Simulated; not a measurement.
# The cost of calculations on C3H6Cl6Sn3

C3H6Cl6Sn3 has 18 atoms, and is taken here with a charge of −1 and with spin multiplicity 2. A run at the PBE0-D4/def2-SVP level (258 basis functions) needed 22 s, on 4 threads of an Arm Neoverse V2. Every run below took under a minute.

Neighbour distances: Sn–Cl 2.35 to 2.38 Å, Sn–C 2.14 to 2.16 Å, C–H 1.10 Å. Single points, computed with an electronic-structure code. Settings: def2-SVP (258 functions); unrestricted; no search from other starts; core potential. Each one ran with 4 threads of an Arm Neoverse V2.

| Method | Energy (hartree) | Wall time | Notes |
| --- | --- | --- | --- |
| PBE-D4 | −3520.14778 | 12 s | started from an earlier run |
| PBE0-D4 | −3520.42083 | 22 s |  |

No ratio is drawn from the two times, since the runs differ in settings. The highest filled level lies above zero in at least one run, where the extra charge is then held only by the finite basis.

The PBE0-D4 run was launched with `dft run in.yaml --threads 4 --pin off --events-out ev --progress --plain --max-ram 6963MiB`.

Times are wall-clock times, each measured once on a host shared with other jobs, which makes it rough. The times of the program are those of a development build of December 2026. Results belong to these settings; their convergence is not shown here.
